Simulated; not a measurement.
How long does CCSD(T) take for CH6SeSiSn?

CH6SeSiSn has 10 atoms, and is taken here as neutral and with spin multiplicity 1. A run at the CCSD(T)/def2-TZVPP level (255 basis functions) finished in 3.6 min, on 4 threads of an Intel Xeon Platinum 8259CL (Cascade Lake). Every run below took under five minutes.

Neighbour distances include: Sn–Se 3.23 Å, Sn–Si 2.55 Å, Sn–C 2.17 Å, Si–Se 2.30 Å. Single points, run with an electronic-structure code. Settings: core potential. Each one ran with 4 threads of an Intel Xeon Platinum 8259CL (Cascade Lake).

Method     Basis                       Energy (hartree)  Correlation energy (hartree)  HOMO–LUMO gap (eV)  Dipole (D)  Wall time  Notes
BLYP-D4    def2-TZVPP (255 functions)  −2947.04965       –                             3.62                –           4.0 s
revPBE-D4  def2-TZVPP (255 functions)  −2946.88557       –                             3.73                –           3.2 s
B97M-V     def2-TZVPP (255 functions)  −2946.57732       –                             4.16                –           12 s
r²SCAN-D4  def2-TZVPP (255 functions)  −2947.10450       –                             4.15                1.44        7.0 s      also forces
HSE06-D4   def2-TZVPP (255 functions)  −2946.63646       –                             4.77                –           6.0 s
PBE0-D4    def2-TZVPP (255 functions)  −2946.64492       –                             5.53                –           5.5 s
ωB97X-V    def2-TZVPP (255 functions)  −2946.78984       –                             9.63                –           14 s
PBE-QIDH   def2-TZVPP (255 functions)  −2946.03241       –                             –                   –           10 s       19 frozen orbitals
MP2        def2-QZVPP (478 functions)  −2945.00214       −1.43579                      –                   –           35 s       19 frozen orbitals
RPA@PBE    def2-TZVPP (255 functions)  −2944.85903       −1.41846                      –                   –           9.6 s      19 frozen orbitals
CCSD(T)    def2-TZVPP (255 functions)  −2944.47272       −0.96587                      –                   –           3.6 min    19 frozen orbitals

With matching settings and hardware, PBE-QIDH/def2-TZVPP took about 2.5 times as long as BLYP-D4/def2-TZVPP, RPA@PBE/def2-TZVPP about 2.4 times and CCSD(T)/def2-TZVPP about 55 times. No ratio to BLYP-D4/def2-TZVPP is drawn for r²SCAN-D4/def2-TZVPP or MP2/def2-QZVPP, since the runs differ in settings.

Each time is the wall time of a single run on a host shared with other jobs, which makes it rough. The times of the program are those of a development build of December 2026. Unless noted, its times include a search for a lower state from other starts. The results hold for the settings shown, and need not be converged.
